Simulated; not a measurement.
How long does CCSD(T) take for CAuLiO?

CAuLiO has 4 atoms, and is taken here as neutral and with spin multiplicity 1. A run at the CCSD(T)/def2-TZVPP level (137 basis functions) needed 11 s, on 1 thread of an Arm Neoverse V2. Every run below took under a minute.

Neighbour distances: Li–Au 2.30 Å, C–O 1.13 Å, Li–O 2.04 Å. Single points, computed with an electronic-structure code. Settings: core potential. Hardware for each run: 1 thread of an Arm Neoverse V2.

Method   Basis                       Energy (hartree)  Correlation energy (hartree)  HOMO–LUMO gap (eV)  Dipole (D)  Wall time  Notes
PBE0     def2-TZVPD (137 functions)  −256.50573        –                             2.72                7.12        3.6 s      also forces
CCSD(T)  def2-TZVPP (137 functions)  −256.09609        −1.03411                      –                   –           11 s       2 frozen orbitals

No cost ratio is given, since the runs differ in settings.

The CCSD(T)/def2-TZVPP run was launched with:
    dft run input.yaml --threads 1 --pin off --max-ram 2610MiB --events-out events.jsonl --progress --plain --runs-dir runs

Times are wall-clock times, each measured once on a shared host, where other jobs can slow it. The program was a development build of December 2026, and later builds may differ in speed. Unless noted, its times include a search for a lower state from other starts. Results belong to these settings; their convergence is not shown here.
